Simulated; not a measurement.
# C3H11ClSi2 at 3 levels of theory: results, times and hardware

C3H11ClSi2 (SMILES CC[SiH2]C[SiH2]Cl) has 17 atoms, and is taken here as neutral and with spin multiplicity 1. A run at the CCSD(T)/def2-SVP level (151 basis functions) took 33 s, on 2 threads of an Intel Xeon at 2.7 GHz. Every run below took under a minute.

Neighbour distances include: Si–Cl 2.09 Å, Si–C 1.87 to 1.90 Å, C–C 1.53 Å, Si–H 1.49 to 1.50 Å. Single points, run with an electronic-structure code. Hardware for each run: 2 threads of an Intel Xeon at 2.7 GHz.

| Method | Basis | Energy (hartree) | Correlation energy (hartree) | Wall time | Notes |
| --- | --- | --- | --- | --- | --- |
| MP2 | def2-TZVPP (373 functions) | −1158.49996 | −0.97325 | 22 s | 18 frozen orbitals |
| CCSD(T) | def2-SVP (151 functions) | −1157.91316 | −0.87947 | 33 s | 18 frozen orbitals |

No cost ratio is given, since the runs differ in settings.

Another geometry was used too. Neighbour distances include: Si–Cl 2.02 Å, Si–C 1.90 to 1.91 Å, C–C 1.53 Å, Si–H 1.46 to 1.47 Å. Single point, run with an electronic-structure code. Settings: def2-SVP (151 functions); no search from other starts. r²SCAN-D4 took 2.7 s on 2 threads of an Intel Xeon at 2.7 GHz. Result: energy −1159.61682 hartree.

The CCSD(T)/def2-SVP run was launched with `dft run input.yaml --threads 2 --pin off --max-ram 5220MiB --events-out events.jsonl --progress --plain --runs-dir runs`.

Each time is the wall time of a single run on a host shared with other jobs, which makes it rough. The program was a development build of December 2026, and later builds may differ in speed. Unless noted, its times include a search for a lower state from other starts. Results belong to these settings; their convergence is not shown here.
